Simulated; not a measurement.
CaF2 at 6 levels of theory: results, times and hardware

The system is a crystal of composition CaF2. A run at the HSE06 level (6 atoms, 4×4×4 k mesh) finished in 24 s, on one NVIDIA H100 GPU and 2 threads of an AMD EPYC 7R13 (Zen 3). Every run below took under a minute.

Cell: 6 atoms, space group P4_2/mnm, edges of 5.165, 5.165 and 3.561 Å, angles of 90°, 15.83 Å³ per atom. Single points with forces and stress, computed with an electronic-structure code. Settings: no spin polarisation.

Method  Basis        k mesh  Gap (eV)  Pressure (GPa)  Largest force (eV/Å)  Wall time  Hardware                                            Notes
PBE     PAW, 420 eV  6×6×8   6.91      2.3             0.028                 4.3 s      2 threads, AMD EPYC 7R13 (Zen 3)                    also bands on a path
r²SCAN  PAW, 500 eV  4×4×6   7.60      0.0             0.001                 4.1 s      2 threads, Arm Neoverse V2
HF      PAW, 420 eV  4×4×4   18.46     3.3             0.024                 33 s       1 × NVIDIA H100 + 2 threads, AMD EPYC 7R13 (Zen 3)  also bands on a path
HSE06   PAW, 420 eV  4×4×4   8.98      1.0             0.004                 24 s       1 × NVIDIA H100 + 2 threads, AMD EPYC 7R13 (Zen 3)  also bands on a path and fields on a grid
PBE0    PAW, 420 eV  4×4×4   9.76      0.9             0.001                 20 s       1 × NVIDIA H100 + 2 threads, AMD EPYC 7R13 (Zen 3)  also bands on a path

No ratio to PBE is drawn for r²SCAN, HSE06 or PBE0, since the runs differ in hardware and settings.

Starting cell: 6 atoms, space group P4_2/mnm, edges of 5.238, 5.238 and 3.583 Å, angles of 90°, 16.38 Å³ per atom. Relaxations of cell and atoms, computed with an electronic-structure code. Settings: a 4×4×6 k mesh; no spin polarisation. Each one ran with 2 threads of an AMD EPYC 7R13 (Zen 3).

Method  Basis        Relaxed volume (Å³/atom)  Gap (eV)  Wall time
LDA     PAW, 420 eV  14.91                     6.81      6.6 s
r²SCAN  PAW, 500 eV  15.83                     7.60      13 s

No ratio is drawn from the two times, since the runs differ in settings.

The r²SCAN (relaxation) run was launched with:
    dft run input.yaml --threads 2 --pin off --max-ram 29491MiB --backend cpu --events-out ev --progress --plain --runs-dir out

Times are wall-clock times, each measured once on a shared host, where other jobs can slow it. Other jobs may have used the GPU too. The program was a development build of December 2026, and later builds may differ in speed. Gaps are read on the k mesh, which can miss the band edges. The results hold for the settings shown, and need not be converged.
